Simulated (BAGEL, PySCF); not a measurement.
SiPH5F: results and run times by method

SiPH5F (SMILES F[SiH2][PH3+]) has 8 atoms, and is taken here with a charge of +1 and with spin multiplicity 1. A run at the B3LYP/def2-SVPD level (111 basis functions) finished in 8.1 s in BAGEL, on 1 thread of an Arm Neoverse V2. Every run below took under a minute.

Neighbour distances: Si–P 2.36 Å, Si–F 1.59 Å, P–H 1.38 Å, Si–H 1.45 Å. Single points, computed with BAGEL 1.2.2. Settings: def2-SVPD (111 functions); density fitting with qzvpp-jkfit. Each one ran with 1 thread of an Arm Neoverse V2.

Method  Energy (hartree)  HOMO–LUMO gap (eV)  Wall time
HF      −731.54864        15.75               1.3 s
B3LYP   −733.23231        8.75                8.1 s
PBE0    −732.83835        9.18                7.8 s

No ratio to HF is drawn for B3LYP or PBE0, because of a very short run.

The geometry is the same as above. Single point, run with PySCF 2.14.0. Settings: TZP (181 functions); density fitting with def2-universal-jkfit. M06-L took 42 s on 1 thread of an Arm Neoverse V2. Result: energy −733.51616 hartree, HOMO–LUMO gap 7.47 eV.

The B3LYP/def2-SVPD run was launched with:
    BAGEL_NUM_THREADS=1 BAGEL input.json > input.out

Each time is the wall time of a single run on a shared host, where other jobs can slow it. Results belong to these settings; their convergence is not shown here.
